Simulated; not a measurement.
What HF and r²SCAN cost for C4H10CaO

C4H10CaO has 16 atoms, and is taken here as neutral and with spin multiplicity 1. A run at the r²SCAN-D4/def2-SVP level (144 basis functions) finished in 15 s, on 2 threads of an AMD EPYC (Zen 3). Every run below took under a minute.

Neighbour distances include: Ca–O 1.92 Å, Ca–C 2.65 to 3.04 Å, C–O 1.37 Å, C–C 1.52 to 1.55 Å. Single points, computed with an electronic-structure code. Hardware for each run: 2 threads of an AMD EPYC (Zen 3).

Method     Basis                     Energy (hartree)  Wall time  Notes
r²SCAN-D4  def2-SVP (144 functions)  −910.80979        15 s       no search from other starts
HF         STO-3G (48 functions)     −899.10952        1.9 s

No cost ratio is given, since the runs differ in settings.

The r²SCAN-D4/def2-SVP run was launched with:
    dft run input.yaml --threads 2 --pin off --max-ram 4350MiB --events-out events.jsonl --progress --plain --runs-dir runs

Times are wall-clock times, each measured once on a shared host, where other jobs can slow it. The times of the program are those of a development build of December 2026. Unless noted, its times include a search for a lower state from other starts. Results belong to these settings; their convergence is not shown here.
